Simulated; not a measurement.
# The cost of calculations on Mg5Zn3O8

The system is a periodic cell of composition Mg5Zn3O8. A run at the HSE06 level (128 atoms, 1×1×1 k mesh) finished in 38 s, on one NVIDIA GB200 GPU and 8 threads of an Arm Neoverse V2. Every run below took under a minute.

Cell: 128 atoms, space group P1, edges of 11.976 Å, angles of 60°, 9.49 Å³ per atom. Single point with forces, populations and analysis of states, run with an electronic-structure code. Settings: plane waves to 420 eV with PAW; a 1×1×1 k mesh; no spin polarisation. HSE06 took 38 s on one NVIDIA GB200 GPU and 8 threads of an Arm Neoverse V2. Result: gap 4.51 eV, largest force 0.091 eV/Å.

Starting cell: 128 atoms, space group P1, edges of 11.975 Å, angles of 60°, 9.49 Å³ per atom. Relaxation of the atoms and part of the cell, run with an electronic-structure code. Further output: populations. Settings: plane waves to 420 eV with PAW; a 1×1×1 shifted k mesh; no spin polarisation. PBEsol took 4.8 s on one NVIDIA GB200 GPU and 8 threads of an Arm Neoverse V2. Result: relaxed volume 9.49 Å³/atom, gap 3.50 eV.

The HSE06 run was launched with `dft run in.yaml --threads 8 --pin off --max-ram 118750MiB --runs-dir r --events-out ev --progress --plain --backend cuda --devices 0, --max-vram 170GiB`.

Times are wall-clock times, each measured once on a shared host, where other jobs can slow it. Other jobs may have used the GPU too. The program was a development build of December 2026, and later builds may differ in speed. Gaps are read on the k mesh, which can miss the band edges. The results hold for the settings shown, and need not be converged.
